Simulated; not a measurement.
# The cost of calculations on CH5AlSi

CH5AlSi has 8 atoms, and is taken here as neutral and with spin multiplicity 1. A run at the CCSD(T)/def2-TZVPP level (185 basis functions) took 22 s, on 2 threads of an Arm Neoverse V1. Every run below took under a minute.

Neighbour distances include: Al–Si 2.27 Å, Si–C 2.04 Å, Al–C 2.38 Å, Si–H 1.63 Å. Single points, computed with an electronic-structure code. Settings: def2-TZVPP (185 functions). Each run used 2 threads of an Arm Neoverse V1.

| Method | Energy (hartree) | Correlation energy (hartree) | HOMO–LUMO gap (eV) | Wall time | Notes |
| --- | --- | --- | --- | --- | --- |
| PBE-D4 | −572.65766 | – | – | 2.1 s |  |
| r²SCAN-D4 | −572.91353 | – | – | 4.5 s |  |
| B3LYP-D4 | −573.05035 | – | – | 2.4 s |  |
| PBE0-D4 | −572.71116 | – | 4.57 | 2.7 s |  |
| ωB97M-V | −572.92325 | – | – | 9.5 s |  |
| CCSD(T) | −572.01411 | −0.44688 | – | 22 s | 11 frozen orbitals |

On like hardware and at like settings, r²SCAN-D4 took about 2.2 times as long as PBE-D4, ωB97M-V about 4.6 times and CCSD(T) about 11 times.

The CCSD(T) run was launched with `dft run in.yaml --threads 2 --pin off --events-out ev --progress --plain --max-ram 4352MiB`.

Times are wall-clock times, each measured once on a shared host, where other jobs can slow it. The program was a development build of December 2026, and later builds may differ in speed. Unless noted, its times include a search for a lower state from other starts. Results belong to these settings; their convergence is not shown here.
